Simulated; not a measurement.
What r²SCAN and CCSD(T) cost for C5H8FO

C5H8FO (SMILES CCC(C#[O+])CF) has 15 atoms, and is taken here with a charge of +1 and with spin multiplicity 1. A run at the CCSD(T)/def2-SVP level (138 basis functions) needed 27 s, on 4 threads of an Arm Neoverse V1.

Neighbour distances: C–F 1.35 Å, C–O 1.12 Å, C–C 1.43 to 1.56 Å, C–H 1.10 to 1.11 Å. Single points, run with an electronic-structure code. Each run used 4 threads of an Arm Neoverse V1.

Method   Basis                       Energy (hartree)  Correlation energy (hartree)  Wall time  Notes
MP2      def2-TZVPP (329 functions)  −369.46049        −1.29000                      7.8 s      7 frozen orbitals
CCSD(T)  def2-SVP (138 functions)    −368.86352        −1.12805                      27 s       7 frozen orbitals

No cost ratio is given, since the runs differ in settings.

Another geometry was used too. Neighbour distances: C–F 1.35 Å, C–O 1.12 Å, C–C 1.38 to 1.58 Å, C–H 1.09 to 1.10 Å. Single point, computed with an electronic-structure code. Settings: def2-SVP (138 functions); no search from other starts. r²SCAN-D4 took 1.8 s on 4 threads of an Arm Neoverse V1. Result: energy −369.62373 hartree.

The CCSD(T)/def2-SVP run was launched with:
    dft run input.yaml --threads 4 --pin off --max-ram 7830MiB --events-out events.jsonl --progress --plain --runs-dir runs

Each time is the wall time of a single run on a host shared with other jobs, which makes it rough. The times of the program are those of a development build of December 2026. Unless noted, its times include a search for a lower state from other starts. Results belong to these settings; their convergence is not shown here.
